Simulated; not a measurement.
# How long does HSE06 take for VO2?

The system is a crystal of composition VO2. A run at the HSE06 level (12 atoms, 3×3×3 k mesh) finished in 16 s, on 4 threads of an Intel Xeon 6975P-C (Granite Rapids). Every run below took under five minutes.

Cell: 12 atoms, space group P2_1/c, edges of 5.356, 4.525 and 5.382 Å, angles of 90°, 115.2° and 90°, 9.84 Å³ per atom. Single points with fields on a grid, computed with an electronic-structure code. Settings: plane waves to 420 eV with PAW; no spin polarisation.
- PBE (6×6×6 mesh): 20 s on 2 threads of an AMD EPYC 7R43 (Zen 3); no gap
- HSE06 (3×3×3 mesh): 16 s on 4 threads of an Intel Xeon 6975P-C (Granite Rapids); gap 1.29 eV
- PBE0 (3×3×3 mesh): 18 s on 4 threads of an Intel Xeon 6975P-C (Granite Rapids); gap 2.04 eV

No ratio to PBE is drawn for HSE06 or PBE0, since the runs differ in hardware and settings.

Another cell: 12 atoms, space group P2_1/c, edges of 5.436, 4.505 and 5.434 Å, angles of 90°, 112° and 90°, 10.28 Å³ per atom. Single points with forces, stress and bands on a path, run with an electronic-structure code. Settings: a 5×6×5 k mesh; spin-polarised. Each one ran with 4 threads of an Intel Xeon at 2.5 GHz (Skylake/Cascade Lake).
- BLYP (plane waves to 420 eV with PAW; also band characters): 89 s; no gap, pressure −2.0 GPa, largest force 0.277 eV/Å, net moment 4.00 μB
- r²SCAN (plane waves to 500 eV with PAW): 2.9 min; no gap, pressure −11.7 GPa, largest force 0.184 eV/Å, net moment 4.00 μB

No cost ratio is given, since the runs differ in settings.

The HSE06 run was launched with `dft run input.yaml --threads 4 --pin off --max-ram 9216MiB --backend cpu --events-out ev --progress --plain --runs-dir out`.

Times are wall-clock times, each measured once on a shared host, where other jobs can slow it. The times of the program are those of a development build of December 2026. With spin, its times can include a search for a lower state. Gaps are read on the k mesh, which can miss the band edges. Some runs may not have reached the lowest state. Results belong to these settings; their convergence is not shown here.
